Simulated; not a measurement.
# Timings for C3H4BrF: r²SCAN, CCSD(T) and more

C3H4BrF (SMILES C=C(F)CBr) has 9 atoms, and is taken here as neutral and with spin multiplicity 1. A run at the CCSD(T)/def2-SVP level (108 basis functions) finished in 16 s, on 2 threads of an Intel Xeon at 2.7 GHz. Every run below took under a minute.

Neighbour distances: C–Br 1.97 Å, C–F 1.34 Å, C–C 1.34 to 1.48 Å, C–H 1.09 to 1.10 Å. Single points, computed with an electronic-structure code. Hardware for each run: 2 threads of an Intel Xeon at 2.7 GHz.

| Method | Basis | Energy (hartree) | Correlation energy (hartree) | Wall time | Notes |
| --- | --- | --- | --- | --- | --- |
| MP2 | def2-TZVPP (228 functions) | −2788.86194 | −1.01346 | 7.8 s | 13 frozen orbitals |
| CCSD(T) | def2-SVP (108 functions) | −2788.15025 | −0.87489 | 16 s | 13 frozen orbitals |

No cost ratio is given, since the runs differ in settings.

Another geometry was used too. Neighbour distances: C–Br 1.97 Å, C–F 1.35 Å, C–C 1.32 to 1.49 Å, C–H 1.07 to 1.09 Å. Single point, run with an electronic-structure code. Settings: def2-SVP (108 functions); no search from other starts. r²SCAN-D4 took 2.1 s on 2 threads of an Intel Xeon at 2.7 GHz. Result: energy −2790.09679 hartree.

The CCSD(T)/def2-SVP run was launched with `dft run input.yaml --threads 2 --pin off --max-ram 4350MiB --events-out events.jsonl --progress --plain --runs-dir runs`.

Each time is the wall time of a single run on a shared host, where other jobs can slow it. The times of the program are those of a development build of December 2026. Unless noted, its times include a search for a lower state from other starts. Results belong to these settings; their convergence is not shown here.
